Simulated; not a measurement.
# What PBE and r²SCAN cost for BaAl2

The system is a crystal of composition BaAl2. A relaxation of cell and atoms at the r²SCAN level (3 atoms, 6×6×6 k mesh) finished in 59 s, on 1 thread of an Arm Neoverse V2. Every run below took under a minute.

Starting cell: 3 atoms, space group I4/mmm, edges of 5.609 Å, angles of 138.6°, 138.6° and 59.9°, 25.42 Å³ per atom. Relaxations of cell and atoms, computed with an electronic-structure code. Settings: a 6×6×6 k mesh; no spin polarisation. Each run used 1 thread of an Arm Neoverse V2.

| Method | Basis | Relaxed volume (Å³/atom) | Gap (eV) | Wall time |
| --- | --- | --- | --- | --- |
| PBE | PAW, 420 eV | 27.90 | none | 25 s |
| r²SCAN | PAW, 500 eV | 27.82 | none | 59 s |

No ratio is drawn from the two times, since the runs differ in settings.

The r²SCAN run was launched with `dft run input.yaml --threads 1 --pin off --max-ram 3072MiB --backend cpu --events-out ev --progress --plain --runs-dir out`.

Times are wall-clock times, each measured once on a host shared with other jobs, which makes it rough. The program was a development build of December 2026, and later builds may differ in speed. Results belong to these settings; their convergence is not shown here.
